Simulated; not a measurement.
# Timings for C3H7FO2S2: r²SCAN, CCSD(T) and more

C3H7FO2S2 (SMILES CCSS(=O)(=O)CF) has 15 atoms, and is taken here as neutral and with spin multiplicity 1. A run at the CCSD(T)/def2-SVP level (155 basis functions) finished in 60 s, on 4 threads of an Arm Neoverse V1. Every run below took under five minutes.

Neighbour distances include: S–S 2.15 Å, S–O 1.48 Å, C–S 1.84 to 1.85 Å, C–F 1.36 Å. Single points, computed with an electronic-structure code. Hardware for each run: 4 threads of an Arm Neoverse V1.

| Method | Basis | Energy (hartree) | Correlation energy (hartree) | Wall time | Notes |
| --- | --- | --- | --- | --- | --- |
| MP2 | def2-TZVPP (368 functions) | −1163.63349 | −1.61815 | 13 s | 16 frozen orbitals |
| CCSD(T) | def2-SVP (155 functions) | −1162.59975 | −1.36365 | 60 s | 16 frozen orbitals |

No ratio is drawn from the two times, since the runs differ in settings.

Another geometry was used too. Neighbour distances include: S–S 2.09 Å, S–O 1.43 Å, C–S 1.82 to 1.84 Å, C–F 1.35 Å. Single point, run with an electronic-structure code. Settings: def2-SVP (155 functions); no search from other starts. r²SCAN-D4 took 2.6 s on 4 threads of an Arm Neoverse V1. Result: energy −1164.35922 hartree.

The CCSD(T)/def2-SVP run was launched with `dft run input.yaml --threads 4 --pin off --max-ram 7830MiB --events-out events.jsonl --progress --plain --runs-dir runs`.

Times are wall-clock times, each measured once on a host shared with other jobs, which makes it rough. The times of the program are those of a development build of December 2026. Unless noted, its times include a search for a lower state from other starts. The results hold for the settings shown, and need not be converged.
